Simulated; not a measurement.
Timings for C24H14S6: PBE, PBE0 and more

C24H14S6 (SMILES c1csc(-c2ccc(-c3ccc(-c4ccc(-c5ccc(-c6cccs6)s5)s4)s3)s2)c1) has 44 atoms, and is taken here as neutral and with spin multiplicity 3, which need not be its ground state. A run at the PBE0-D4/def2-TZVP level (1050 basis functions) took 25 s, on one NVIDIA H100 GPU and 2 threads of an AMD EPYC 7R13 (Zen 3). Every run below took under a minute.

Neighbour distances: C–S 1.73 to 1.75 Å, C–C 1.38 to 1.45 Å, C–H 1.10 Å. Single points, computed with an electronic-structure code. Settings: no search from other starts; density fitting. Each run used one NVIDIA H100 GPU and 2 threads of an AMD EPYC 7R13 (Zen 3).

Method        Basis                        Energy (hartree)  Wall time  Notes
PBE-D4        def2-TZVP (1050 functions)   −3310.39446       15 s       unrestricted; started from an earlier run
HSE06-D3(BJ)  def2-mTZVPP (688 functions)  −3310.40092       20 s       restricted open-shell
PBE0-D4       def2-TZVP (1050 functions)   −3310.61017       25 s       unrestricted

No ratio to PBE-D4/def2-TZVP is drawn for HSE06-D3(BJ)/def2-mTZVPP or PBE0-D4/def2-TZVP, since the runs differ in settings.

The PBE0-D4/def2-TZVP run was launched with:
    dft run in.yaml --threads 2 --pin off --events-out ev --progress --plain --max-ram 32768MiB --backend cuda --devices 0, --max-vram 18GiB

Times are wall-clock times, each measured once on a host shared with other jobs, which makes it rough. Other jobs may have used the GPU too. The program was a development build of December 2026, and later builds may differ in speed. The results hold for the settings shown, and need not be converged.
